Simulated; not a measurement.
# How long does CCSD(T) take for GaAlSi2H3?

GaAlSi2H3 (SMILES [AlH]1[Si+]2[GaH][SiH]12) has 7 atoms, and is taken here with a charge of +1 and with spin multiplicity 1. A run at the CCSD(T)/def2-SVP level (101 basis functions) took 3.9 s, on 1 thread of an AMD EPYC 9R45 (Zen 5).

Neighbour distances include: Ga–Si 2.24 to 2.59 Å, Si–Si 2.39 Å, Al–Si 2.28 to 2.43 Å, Ga–H 1.54 Å. Single points, computed with an electronic-structure code. Each one ran with 1 thread of an AMD EPYC 9R45 (Zen 5).

| Method | Basis | Energy (hartree) | Correlation energy (hartree) | HOMO–LUMO gap (eV) | Wall time | Notes |
| --- | --- | --- | --- | --- | --- | --- |
| PBE0 | def2-TZVPD (210 functions) | −2747.18040 | – | 4.07 | 7.2 s | also forces |
| MP2 | def2-TZVPP (216 functions) | −2745.00306 | −0.51363 | – | 5.1 s | 24 frozen orbitals |
| CCSD(T) | def2-SVP (101 functions) | −2744.45185 | −0.49728 | – | 3.9 s | 24 frozen orbitals |

No ratio to PBE0/def2-TZVPD is drawn for MP2/def2-TZVPP or CCSD(T)/def2-SVP, since the runs differ in settings.

The CCSD(T)/def2-SVP run was launched with `dft run input.yaml --threads 1 --pin off --max-ram 2610MiB --events-out events.jsonl --progress --plain --runs-dir runs`.

Each time is the wall time of a single run on a shared host, where other jobs can slow it. The program was a development build of December 2026, and later builds may differ in speed. Unless noted, its times include a search for a lower state from other starts. Results belong to these settings; their convergence is not shown here.
